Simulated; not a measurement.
# How long does CCSD(T) take for C2H4FGeN?

C2H4FGeN (SMILES N#C[CH2][GeH2][F]) has 9 atoms, and is taken here as neutral and with spin multiplicity 1. A run at the CCSD(T)/def2-TZVPP level (228 basis functions) took 2.7 min, on 4 threads of an Arm Neoverse V1. Every run below took under five minutes.

Neighbour distances include: Ge–F 1.74 Å, Ge–C 1.97 Å, C–N 1.15 Å, C–C 1.44 Å. Single points, run with an electronic-structure code. Each one ran with 4 threads of an Arm Neoverse V1.

| Method | Basis | Energy (hartree) | Correlation energy (hartree) | HOMO–LUMO gap (eV) | Dipole (D) | Wall time | Notes |
| --- | --- | --- | --- | --- | --- | --- | --- |
| BLYP-D4 | def2-TZVPP (228 functions) | −2310.35144 | – | 6.39 | – | 1.8 s |  |
| revPBE-D4 | def2-TZVPP (228 functions) | −2310.11968 | – | 6.50 | – | 1.7 s |  |
| B97M-V | def2-TZVPP (228 functions) | −2309.90489 | – | 6.97 | – | 8.5 s |  |
| r²SCAN-D4 | def2-TZVPP (228 functions) | −2310.20753 | – | 7.01 | 2.02 | 3.9 s | also forces |
| HSE06-D4 | def2-TZVPP (228 functions) | −2309.80882 | – | 7.89 | – | 3.1 s |  |
| PBE0-D4 | def2-TZVPP (228 functions) | −2309.81993 | – | 8.67 | – | 2.8 s |  |
| r²SCANh-D4 | def2-TZVPP (228 functions) | −2310.18622 | – | 7.82 | – | 4.5 s |  |
| B2PLYP | def2-TZVPP (228 functions) | −2309.80799 | – | – | – | 5.5 s | 13 frozen orbitals |
| MP2 | def2-QZVPP (437 functions) | −2308.83344 | −1.33150 | – | – | 22 s | 13 frozen orbitals |
| RPA@PBE | def2-TZVPP (228 functions) | −2308.94778 | −1.56994 | – | – | 4.8 s | 13 frozen orbitals |
| CCSD(T) | def2-TZVPP (228 functions) | −2308.51741 | −1.06793 | – | – | 2.7 min | 13 frozen orbitals |

With matching settings and hardware, B2PLYP/def2-TZVPP took about 3.1 times as long as BLYP-D4/def2-TZVPP, RPA@PBE/def2-TZVPP about 2.6 times and CCSD(T)/def2-TZVPP about 91 times. No ratio to BLYP-D4/def2-TZVPP is drawn for r²SCAN-D4/def2-TZVPP or MP2/def2-QZVPP, since the runs differ in settings.

The CCSD(T)/def2-TZVPP run was launched with `dft run in.yaml --threads 4 --pin off --events-out ev --progress --plain --max-ram 10444MiB`.

Each time is the wall time of a single run on a host shared with other jobs, which makes it rough. The program was a development build of December 2026, and later builds may differ in speed. Unless noted, its times include a search for a lower state from other starts. Results belong to these settings; their convergence is not shown here.
